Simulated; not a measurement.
The cost of calculations on CuZnNO

CuZnNO has 4 atoms, and is taken here as neutral and with spin multiplicity 1. A run at the r²SCAN-D4/def2-SVP level (90 basis functions) took 1.4 s, on 2 threads of an Arm Neoverse V2.

Neighbour distances: Cu–Zn 2.20 Å, Cu–N 1.87 Å, N–O 1.24 Å. Single points, run with an electronic-structure code. Each one ran with 2 threads of an Arm Neoverse V2.

Method     Basis                    Energy (hartree)  Wall time  Notes
r²SCAN-D4  def2-SVP (90 functions)  −3549.10824       1.4 s      no search from other starts
HF         STO-3G (46 functions)    −3505.05931       3.9 s

No cost ratio is given, since the runs differ in settings.

The r²SCAN-D4/def2-SVP run was launched with:
    dft run input.yaml --threads 2 --pin off --max-ram 4350MiB --events-out events.jsonl --progress --plain --runs-dir runs

Times are wall-clock times, each measured once on a host shared with other jobs, which makes it rough. The program was a development build of December 2026, and later builds may differ in speed. Unless noted, its times include a search for a lower state from other starts. Results belong to these settings; their convergence is not shown here.
